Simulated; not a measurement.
# InHO2 at 4 levels of theory: results, times and hardware

The system is a crystal of composition InHO2. A run at the HSE06 level (8 atoms, 4×4×4 k mesh) needed 3.0 min, on one NVIDIA H100 GPU and 2 threads of an AMD EPYC 7R13 (Zen 3).

Cell: 8 atoms, space group Pmn2_1, edges of 3.294, 4.604 and 5.294 Å, angles of 90°, 10.04 Å³ per atom. Single points with forces and stress, computed with an electronic-structure code. Settings: no spin polarisation.
- PBE (plane waves to 420 eV with PAW; 8×6×6 mesh; also bands on a path): 12 s on 2 threads of an AMD EPYC 7R13 (Zen 3); gap 1.99 eV, pressure 6.1 GPa, largest force 0.337 eV/Å
- r²SCAN (plane waves to 500 eV with PAW; 6×4×4 mesh): 8.7 s on 2 threads of an Intel Xeon Platinum 8375C (Ice Lake); gap 2.54 eV, pressure 0.0 GPa, largest force 0.005 eV/Å
- HSE06 (plane waves to 420 eV with PAW; 4×4×4 mesh; also bands on a path and fields on a grid): 3.0 min on one NVIDIA H100 GPU and 2 threads of an AMD EPYC 7R13 (Zen 3); gap 3.53 eV, pressure −0.8 GPa, largest force 0.208 eV/Å
- PBE0 (plane waves to 420 eV with PAW; 4×4×4 mesh; also bands on a path): 2.8 min on one NVIDIA H100 GPU and 2 threads of an AMD EPYC 7R13 (Zen 3); gap 4.24 eV, pressure −0.9 GPa, largest force 0.207 eV/Å

No ratio to PBE is drawn for r²SCAN, HSE06 or PBE0, since the runs differ in hardware and settings. A busy host probably lengthened the run of HSE06.

Starting cell: 8 atoms, space group Pmn2_1, edges of 3.270, 4.560 and 5.260 Å, angles of 90°, 9.80 Å³ per atom. Relaxations of cell and atoms, computed with an electronic-structure code. Settings: an 8×6×4 k mesh; no spin polarisation.
- PBE (plane waves to 420 eV with PAW): 65 s on 2 threads of an AMD EPYC 7R13 (Zen 3); relaxed volume 10.42 Å³/atom, gap 1.75 eV
- r²SCAN (plane waves to 500 eV with PAW (an earlier set)): 2.4 min on 2 threads of an Arm Neoverse V1; relaxed volume 10.04 Å³/atom, gap 2.55 eV

No ratio is drawn from the two times, since the runs differ in hardware and settings.

The r²SCAN (relaxation) run was launched with `dft run input.yaml --threads 2 --pin off --max-ram 5632MiB --backend cpu --events-out ev --progress --plain --runs-dir out`.

Times are wall-clock times, each measured once on a shared host, where other jobs can slow it. Other jobs may have used the GPU too. The program was a development build of December 2026, and later builds may differ in speed. Gaps are read on the k mesh, which can miss the band edges. The results hold for the settings shown, and need not be converged.
